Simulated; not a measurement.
C5H8Cl2PTi: results and run times by method

C5H8Cl2PTi has 17 atoms, and is taken here with a charge of +1 and with spin multiplicity 3, which need not be its ground state. A run at the PBE0-D4/def2-TZVP level (359 basis functions) needed 4.2 min, on 4 threads of an Arm Neoverse V1. Every run below took under ten minutes.

Neighbour distances include: Ti–Cl 2.27 to 2.28 Å, Ti–P 2.52 Å, Ti–C 2.28 to 2.40 Å, C–C 1.42 to 1.43 Å. Single points, run with an electronic-structure code. Settings: def2-TZVP (359 functions); unrestricted; no search from other starts. Hardware for each run: 4 threads of an Arm Neoverse V1.

Method      Energy (hartree)  Wall time  Notes
PBE-D4      −2305.53245       24 s       started from an earlier run
PBE0-D4     −2305.66249       4.2 min
r²SCAN0-D4  −2306.23498       4.9 min    started from an earlier run

No ratio to PBE-D4 is drawn for PBE0-D4 or r²SCAN0-D4, because of different settings or a start from an earlier run.

The PBE0-D4 run was launched with:
    dft run in.yaml --threads 4 --pin off --events-out ev --progress --plain --max-ram 6963MiB

Times are wall-clock times, each measured once on a shared host, where other jobs can slow it. The times of the program are those of a development build of December 2026. Results belong to these settings; their convergence is not shown here.
